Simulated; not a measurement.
# Timings for C3H4BrFO: HF and r²SCAN

C3H4BrFO (SMILES COC=C(F)Br) has 10 atoms, and is taken here as neutral and with spin multiplicity 1. A run at the r²SCAN-D4/def2-SVP level (122 basis functions) needed 2.6 s, on 2 threads of an Arm Neoverse V1.

Neighbour distances include: C–Br 1.89 Å, C–F 1.34 Å, C–O 1.34 to 1.42 Å, C–C 1.33 Å. Single points, computed with an electronic-structure code. Each one ran with 2 threads of an Arm Neoverse V1.

| Method | Basis | Energy (hartree) | Wall time | Notes |
| --- | --- | --- | --- | --- |
| r²SCAN-D4 | def2-SVP (122 functions) | −2865.20205 | 2.6 s | no search from other starts |
| HF | STO-3G (47 functions) | −2831.04164 | 0.26 s |  |

No ratio is drawn from the two times, since the runs differ in settings.

The r²SCAN-D4/def2-SVP run was launched with `dft run input.yaml --threads 2 --pin off --max-ram 4350MiB --events-out events.jsonl --progress --plain --runs-dir runs`.

Times are wall-clock times, each measured once on a shared host, where other jobs can slow it. The times of the program are those of a development build of December 2026. Unless noted, its times include a search for a lower state from other starts. Results belong to these settings; their convergence is not shown here.
